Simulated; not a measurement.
# What PBE and r²SCAN cost for YbReS3

The system is a crystal of composition YbReS3. A run at the r²SCAN level (10 atoms, 6×6×6 k mesh) finished in 1.9 min, on 1 thread of an Arm Neoverse V2. Every run below took under ten minutes.

Cell: 10 atoms, space group R3c, edges of 6.701 Å, angles of 57.1°, 19.85 Å³ per atom. Single points with forces and stress, computed with an electronic-structure code. Settings: a 6×6×6 k mesh; no spin polarisation. Each one ran with 1 thread of an Arm Neoverse V2.

| Method | Basis | Gap (eV) | Pressure (GPa) | Largest force (eV/Å) | Wall time | Notes |
| --- | --- | --- | --- | --- | --- | --- |
| PBE | PAW, 420 eV | none | 0.0 | 0.002 | 7.0 min | also bands on a path, DOS, Bader charges and populations |
| r²SCAN | PAW, 500 eV | none | −1.6 | 0.042 | 1.9 min |  |

No cost ratio is given, since the runs differ in settings.

The r²SCAN run was launched with `dft run input.yaml --threads 1 --pin off --max-ram 2560MiB --backend cpu --events-out ev --progress --plain --runs-dir out`.

Times are wall-clock times, each measured once on a shared host, where other jobs can slow it. The program was a development build of December 2026, and later builds may differ in speed. Results belong to these settings; their convergence is not shown here.
